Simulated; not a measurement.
How long does CCSD(T) take for CHFOSSi?

CHFOSSi has 6 atoms, and is taken here as neutral and with spin multiplicity 1. A run at the CCSD(T)/def2-TZVPP level (191 basis functions) finished in 77 s, on 2 threads of an Arm Neoverse V1.

Neighbour distances include: Si–S 1.96 Å, Si–F 1.59 Å, Si–C 2.00 Å, C–O 1.12 Å. Single points, run with an electronic-structure code. Each one ran with 2 threads of an Arm Neoverse V1.

Method     Basis                       Energy (hartree)  Correlation energy (hartree)  HOMO–LUMO gap (eV)  Dipole (D)  Wall time  Notes
BLYP-D4    def2-TZVPP (191 functions)  −901.63376        –                             2.42                –           2.2 s
revPBE-D4  def2-TZVPP (191 functions)  −901.45931        –                             2.50                –           2.3 s
B97M-V     def2-TZVPP (191 functions)  −901.41276        –                             2.93                –           9.0 s
r²SCAN-D4  def2-TZVPP (191 functions)  −901.49481        –                             2.82                2.97        6.0 s      also forces
HSE06-D4   def2-TZVPP (191 functions)  −901.13893        –                             3.68                –           3.7 s
PBE0-D4    def2-TZVPP (191 functions)  −901.16171        –                             4.45                –           3.3 s
ωB97X-V    def2-TZVPP (191 functions)  −901.45752        –                             8.82                –           9.0 s
B2PLYP     def2-TZVPP (191 functions)  −901.26982        –                             –                   –           6.0 s      13 frozen orbitals
MP2        def2-QZVPP (341 functions)  −900.41124        −0.97499                      –                   –           18 s       13 frozen orbitals
RPA@PBE    def2-TZVPP (191 functions)  −900.74467        −1.41326                      –                   –           7.0 s      13 frozen orbitals
CCSD(T)    def2-TZVPP (191 functions)  −900.36464        −0.95837                      –                   –           77 s       13 frozen orbitals

At the same numerical settings on the same kind of machine, B2PLYP/def2-TZVPP took about 2.7 times as long as BLYP-D4/def2-TZVPP, RPA@PBE/def2-TZVPP about 3.2 times and CCSD(T)/def2-TZVPP about 35 times. No ratio to BLYP-D4/def2-TZVPP is drawn for r²SCAN-D4/def2-TZVPP or MP2/def2-QZVPP, since the runs differ in settings.

The CCSD(T)/def2-TZVPP run was launched with:
    dft run in.yaml --threads 2 --pin off --events-out ev --progress --plain --max-ram 4352MiB

Each time is the wall time of a single run on a shared host, where other jobs can slow it. The times of the program are those of a development build of December 2026. Unless noted, its times include a search for a lower state from other starts. The results hold for the settings shown, and need not be converged.
